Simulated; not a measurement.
# What BLYP and CCSD(T) cost for C2H5NSi

C2H5NSi (SMILES N=C=C[SiH3]) has 9 atoms, and is taken here as neutral and with spin multiplicity 1. A run at the CCSD(T)/def2-TZVPP level (205 basis functions) needed 69 s, on 2 threads of an Arm Neoverse V1. Every run below took under five minutes.

Neighbour distances include: Si–C 1.85 Å, C–N 1.21 Å, C–C 1.31 Å, Si–H 1.48 to 1.49 Å. Single points, computed with an electronic-structure code. Each run used 2 threads of an Arm Neoverse V1.

| Method | Basis | Energy (hartree) | Correlation energy (hartree) | HOMO–LUMO gap (eV) | Dipole (D) | Wall time | Notes |
| --- | --- | --- | --- | --- | --- | --- | --- |
| BLYP-D4 | def2-TZVPP (205 functions) | −423.44395 | – | 4.64 | – | 2.3 s |  |
| revPBE-D4 | def2-TZVPP (205 functions) | −423.40285 | – | 4.68 | – | 2.3 s |  |
| B97M-V | def2-TZVPP (205 functions) | −423.39981 | – | 5.30 | – | 11 s |  |
| r²SCAN-D4 | def2-TZVPP (205 functions) | −423.37556 | – | 5.14 | 1.46 | 6.0 s | also forces |
| HSE06-D4 | def2-TZVPP (205 functions) | −423.18372 | – | 6.10 | – | 3.1 s |  |
| PBE0-D4 | def2-TZVPP (205 functions) | −423.19804 | – | 6.88 | – | 2.8 s |  |
| ωB97X-V | def2-TZVPP (205 functions) | −423.38776 | – | 11.42 | – | 9.0 s |  |
| B2PLYP | def2-TZVPP (205 functions) | −423.24430 | – | – | – | 5.5 s | 8 frozen orbitals |
| MP2 | def2-QZVPP (391 functions) | −422.74044 | −0.67799 | – | – | 20 s | 8 frozen orbitals |
| RPA@PBE | def2-TZVPP (205 functions) | −423.06824 | −1.06949 | – | – | 4.7 s | 8 frozen orbitals |
| CCSD(T) | def2-TZVPP (205 functions) | −422.74769 | −0.70009 | – | – | 69 s | 8 frozen orbitals |

At the same numerical settings on the same kind of machine, B2PLYP/def2-TZVPP took about 2.4 times as long as BLYP-D4/def2-TZVPP, RPA@PBE/def2-TZVPP about 2.0 times and CCSD(T)/def2-TZVPP about 30 times. No ratio to BLYP-D4/def2-TZVPP is drawn for r²SCAN-D4/def2-TZVPP or MP2/def2-QZVPP, since the runs differ in settings.

The CCSD(T)/def2-TZVPP run was launched with `dft run in.yaml --threads 2 --pin off --events-out ev --progress --plain --max-ram 4352MiB`.

Times are wall-clock times, each measured once on a shared host, where other jobs can slow it. The times of the program are those of a development build of December 2026. Unless noted, its times include a search for a lower state from other starts. Results belong to these settings; their convergence is not shown here.
